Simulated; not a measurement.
What PBE and PBE0 cost for CH4OSe

CH4OSe has 7 atoms, and is taken here as neutral and with spin multiplicity 1. A geometry optimisation at the PBE0-D4/def2-TZVP level (134 basis functions) finished in 32 s, on 2 threads of an AMD EPYC 9R14 (Zen 4). Every run below took under a minute.

Neighbour distances at the start include: C–Se 2.09 Å, C–O 1.35 Å, Se–H 1.49 to 1.59 Å, O–H 0.98 Å. Geometry optimisation, computed with an electronic-structure code. Settings: def2-TZVP (134 functions). PBE0-D4 took 32 s on 2 threads of an AMD EPYC 9R14 (Zen 4). Result: energy −2516.80251 hartree, dipole 1.88 D.

Neighbour distances at the start include: C–Se 1.97 Å, C–O 1.39 Å, Se–H 1.47 to 1.51 Å, O–H 0.96 Å. Geometry optimisation, computed with an electronic-structure code. Settings: def2-SVP (80 functions). PBE-D4 took 8.5 s on 2 threads of an AMD EPYC 9R14 (Zen 4). Result: energy −2516.29893 hartree, dipole 1.66 D.

The PBE0-D4/def2-TZVP run was launched with:
    dft run in.yaml --threads 2 --pin off --events-out ev --progress --plain --max-ram 4352MiB

Times are wall-clock times, each measured once on a shared host, where other jobs can slow it. The program was a development build of December 2026, and later builds may differ in speed. Unless noted, its times include a search for a lower state from other starts. The results hold for the settings shown, and need not be converged.
